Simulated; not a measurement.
# How long does r²SCAN take for AlSi2H4OCl?

AlSi2H4OCl has 9 atoms, and is taken here as neutral and with spin multiplicity 1. A run at the r²SCAN-D4/def2-SVP level (106 basis functions) finished in 3.0 s, on 2 threads of an Arm Neoverse V1.

Neighbour distances include: Al–Cl 2.03 Å, Si–Si 2.34 Å, Al–Si 2.55 Å, Si–O 1.63 Å. Single points, run with an electronic-structure code. Each one ran with 2 threads of an Arm Neoverse V1.

| Method | Basis | Energy (hartree) | Wall time | Notes |
| --- | --- | --- | --- | --- |
| r²SCAN-D4 | def2-SVP (106 functions) | −1358.71205 | 3.0 s | no search from other starts |
| HF | STO-3G (45 functions) | −1341.03653 | 0.27 s |  |

No ratio is drawn from the two times, since the runs differ in settings.

The r²SCAN-D4/def2-SVP run was launched with `dft run input.yaml --threads 2 --pin off --max-ram 4350MiB --events-out events.jsonl --progress --plain --runs-dir runs`.

Times are wall-clock times, each measured once on a shared host, where other jobs can slow it. The program was a development build of December 2026, and later builds may differ in speed. Unless noted, its times include a search for a lower state from other starts. The results hold for the settings shown, and need not be converged.
